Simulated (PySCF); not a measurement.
# C13H11NO3: results and run times by method

C13H11NO3 (SMILES C=C1C(c2ccccc2)=CC(=O)N1CC(=O)O) has 28 atoms, and is taken here as neutral and with spin multiplicity 1. An NMR calculation at the B3LYP/pcSseg-1 level (344 basis functions) took 3.1 min in PySCF, on 1 thread of an Intel Xeon at 2.3 GHz. Every run below took under five minutes.

Neighbour distances include: C–O 1.20 to 1.34 Å, C–N 1.38 to 1.43 Å, C–C 1.33 to 1.52 Å, O–H 0.97 Å. NMR calculations, computed with PySCF 2.14.0 (with in-house routines). Settings: pcSseg-1 (344 functions); density fitting. Hardware for each run: 1 thread of an Intel Xeon at 2.3 GHz.

| Method | Mean C shielding (ppm) | Mean H shielding (ppm) | HOMO–LUMO gap (eV) | Wall time |
| --- | --- | --- | --- | --- |
| PBE | 50.8 | 25.29 | 2.89 | 4.3 min |
| B3LYP | 47.2 | 25.49 | 4.36 | 3.1 min |
| PBE0 | 52.9 | 25.26 | 4.72 | 3.0 min |

With matching settings and hardware, PBE0 took about 0.70 times as long as PBE. A ratio under one can come from fewer iterations or a quieter host.

Times are wall-clock times, each measured once on a host shared with other jobs, which makes it rough. The results hold for the settings shown, and need not be converged.
